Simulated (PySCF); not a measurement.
What PBE and CCSD(T) cost for SiH3Cl

SiH3Cl has 5 atoms, and is taken here as neutral and with spin multiplicity 1. A run at the CCSD(T)/def2-TZVPP level (126 basis functions) needed 54 s in PySCF, on 1 thread of an Intel Xeon at 2.3 GHz. Every run below took under a minute.

Neighbour distances: Si–Cl 2.10 Å, Si–H 1.53 Å. No bond of normal length joins SiHCl, H and H, which come within 0.78 Å. The geometry comes from a search for a transition state. Single points, computed with PySCF 2.14.0. Settings: density fitting. Hardware for each run: 1 thread of an Intel Xeon at 2.3 GHz.

Method     Basis                       Energy (hartree)  Correlation energy (hartree)  HOMO–LUMO gap (eV)  Dipole (D)  Wall time  Notes
PBE-D4     def2-TZVPP (126 functions)  −751.13948        –                             3.13                1.62        8.1 s
SVWN5      def2-TZVPP (126 functions)  −748.80927        –                             3.04                1.67        3.9 s
r²SCAN-D4  def2-TZVPP (126 functions)  −751.41628        –                             3.50                1.70        12 s
B3LYP-D4   def2-TZVPP (126 functions)  −751.52581        –                             4.70                1.74        6.0 s
PBE0-D4    def2-TZVPP (126 functions)  −751.20259        –                             5.05                1.74        6.3 s
ωB97M-V    def2-TZVPP (126 functions)  −751.42550        –                             9.11                1.80        29 s
B2PLYP     def2-TZVPP (126 functions)  −751.22246        –                             –                   –           7.8 s      10 frozen orbitals
MP2        def2-QZVPP (230 functions)  −750.53527        −0.35861                      –                   –           2.8 s      10 frozen orbitals
CCSD(T)    def2-TZVPP (126 functions)  −750.53852        −0.38397                      –                   –           54 s       10 frozen orbitals

On like hardware and at like settings, ωB97M-V/def2-TZVPP took about 3.6 times as long as PBE-D4/def2-TZVPP, B2PLYP/def2-TZVPP about as long and CCSD(T)/def2-TZVPP about 6.7 times. No ratio to PBE-D4/def2-TZVPP is drawn for MP2/def2-QZVPP, since the runs differ in settings.

The CCSD(T)/def2-TZVPP run was launched with:
    python input.py

Times are wall-clock times, each measured once on a shared host, where other jobs can slow it. The results hold for the settings shown, and need not be converged.
